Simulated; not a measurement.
# How long does r²SCAN take for Pd27C3H4O?

The system is a slab of composition Pd27C3H4O. A run at the r²SCAN+rVV10 level (35 atoms, 3×3×1 k mesh) finished in 2.7 min, on 16 threads of an Arm Neoverse N1. Every run below took under five minutes.

Cell: 35 atoms, edges of 8.252, 8.252 and 23.492 Å, angles of 90°, 90° and 60°. Single points with forces, run with an electronic-structure code. Settings: a 3×3×1 k mesh; no spin polarisation. Each run used 16 threads of an Arm Neoverse N1.

| Method | Basis | Gap (eV) | Largest force (eV/Å) | Wall time |
| --- | --- | --- | --- | --- |
| PBE | PAW, 420 eV | none | 0.261 | 46 s |
| RPBE | PAW, 420 eV | none | 0.450 | 45 s |
| r²SCAN+rVV10 | PAW, 500 eV | none | 0.501 | 2.7 min |

No ratio to PBE is drawn for r²SCAN+rVV10, since the runs differ in settings.

The r²SCAN+rVV10 run was launched with `dft run input.yaml --threads 16 --pin off --max-ram 24576MiB --backend cpu --events-out ev --progress --plain --runs-dir out`.

Each time is the wall time of a single run on a shared host, where other jobs can slow it. The program was a development build of December 2026, and later builds may differ in speed. The results hold for the settings shown, and need not be converged.
